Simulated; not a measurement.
# How long does CCSD(T) take for C2H7BSi?

C2H7BSi (SMILES [SiH3]B1CC1) has 11 atoms, and is taken here as neutral and with spin multiplicity 1. A run at the CCSD(T)/def2-TZVPP level (233 basis functions) took 8.3 min, on 2 threads of an Arm Neoverse V1. Every run below took under ten minutes.

Neighbour distances include: B–Si 1.98 Å, C–C 1.52 Å, B–C 1.53 Å, Si–H 1.49 Å. Single points, computed with an electronic-structure code. Hardware for each run: 2 threads of an Arm Neoverse V1.

| Method | Basis | Energy (hartree) | Correlation energy (hartree) | HOMO–LUMO gap (eV) | Dipole (D) | Wall time | Notes |
| --- | --- | --- | --- | --- | --- | --- | --- |
| LDA | def2-TZVPP (233 functions) | −392.52259 | – | 3.19 | – | 1.8 s |  |
| BLYP-D4 | def2-TZVPP (233 functions) | −394.69127 | – | 3.36 | – | 3.2 s |  |
| B97M-V | def2-TZVPP (233 functions) | −394.68929 | – | 3.89 | – | 14 s |  |
| r²SCAN-D4 | def2-TZVPP (233 functions) | −394.64954 | – | 3.82 | 0.78 | 7.0 s | also forces |
| HSE06-D4 | def2-TZVPP (233 functions) | −394.47687 | – | 4.72 | – | 4.6 s |  |
| PBE0-D4 | def2-TZVPP (233 functions) | −394.49131 | – | 5.50 | – | 4.2 s |  |
| ωB97X-V | def2-TZVPP (233 functions) | −394.67200 | – | 10.10 | – | 12 s |  |
| B2PLYP | def2-TZVPP (233 functions) | −394.51435 | – | – | – | 7.5 s | 8 frozen orbitals |
| MP2 | def2-QZVPP (451 functions) | −394.01695 | −0.59428 | – | – | 32 s | 8 frozen orbitals |
| RPA@PBE | def2-TZVPP (233 functions) | −394.36644 | −1.00103 | – | – | 8.0 s | 8 frozen orbitals |
| CCSD(T) | def2-TZVPP (233 functions) | −394.04343 | −0.63433 | – | – | 8.3 min | 8 frozen orbitals |

On like hardware and at like settings, B2PLYP/def2-TZVPP took about 4.2 times as long as LDA/def2-TZVPP, RPA@PBE/def2-TZVPP about 4.5 times and CCSD(T)/def2-TZVPP about 280 times. No ratio to LDA/def2-TZVPP is drawn for r²SCAN-D4/def2-TZVPP or MP2/def2-QZVPP, since the runs differ in settings.

The CCSD(T)/def2-TZVPP run was launched with `dft run in.yaml --threads 2 --pin off --events-out ev --progress --plain --max-ram 4352MiB`.

Times are wall-clock times, each measured once on a host shared with other jobs, which makes it rough. The program was a development build of December 2026, and later builds may differ in speed. Unless noted, its times include a search for a lower state from other starts. The results hold for the settings shown, and need not be converged.
